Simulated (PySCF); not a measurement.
# The cost of calculations on NdH3S3

NdH3S3 has 7 atoms, and is taken here with a charge of +1 and with spin multiplicity 1. A run at the TPSS level (99 basis functions) finished in 8.3 s in PySCF, on 2 threads of an Arm Neoverse V1, building on an earlier run. Every run below took under ten seconds.

Neighbour distances: Nd–S 2.48 Å, S–H 1.36 Å. Single points with forces, run with PySCF 2.14.0. Settings: Nd lcecp-2-SVP with ECP48, S def2-SVP, H def2-SVP (99 functions); density fitting; 2 f electrons in the core, outside the multiplicity; started from an earlier run. Each one ran with 2 threads of an Arm Neoverse V1.
- BP86: 7.2 s; energy −1236.04875 hartree, HOMO–LUMO gap 3.32 eV
- TPSS: 8.3 s; energy −1235.92704 hartree, HOMO–LUMO gap 3.47 eV

No ratio is drawn from the two times, because of a start from an earlier run.

The TPSS run was launched with `OMP_NUM_THREADS=2 python run.py`.

Each time is the wall time of a single run on a shared host, where other jobs can slow it. The results hold for the settings shown, and need not be converged.
